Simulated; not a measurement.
# What PBEsol and r²SCAN cost for Na3AlAs2

The system is a crystal of composition Na3AlAs2. A relaxation of cell and atoms at the r²SCAN+rVV10 level (6 atoms, 6×6×4 k mesh) took 60 s, on 2 threads of an Intel Xeon Platinum 8259CL (Cascade Lake).

Starting cell: 6 atoms, space group P-3m1, edges of 4.591, 4.591 and 6.552 Å, angles of 90°, 90° and 120°, 19.93 Å³ per atom. Relaxation of cell and atoms, run with an electronic-structure code. Settings: plane waves to 500 eV with PAW; a 6×6×4 k mesh; no spin polarisation. r²SCAN+rVV10 took 60 s on 2 threads of an Intel Xeon Platinum 8259CL (Cascade Lake). Result: relaxed volume 19.81 Å³/atom, no gap.

Starting cell: 6 atoms, space group P1, edges of 4.663, 4.537 and 6.427 Å, angles of 90.5°, 90.4° and 120.6°, 19.50 Å³ per atom. Relaxation of cell and atoms, computed with an electronic-structure code. Settings: plane waves to 420 eV with PAW; a 6×6×4 k mesh; no spin polarisation. PBEsol took 5.0 min on 2 threads of an Intel Xeon Platinum 8259CL (Cascade Lake). Result: relaxed volume 24.20 Å³/atom, no gap.

The r²SCAN+rVV10 run was launched with `dft run input.yaml --threads 2 --pin off --max-ram 2211MiB --backend cpu --events-out ev --progress --plain --runs-dir out`.

Times are wall-clock times, each measured once on a host shared with other jobs, which makes it rough. The times of the program are those of a development build of December 2026. The results hold for the settings shown, and need not be converged.
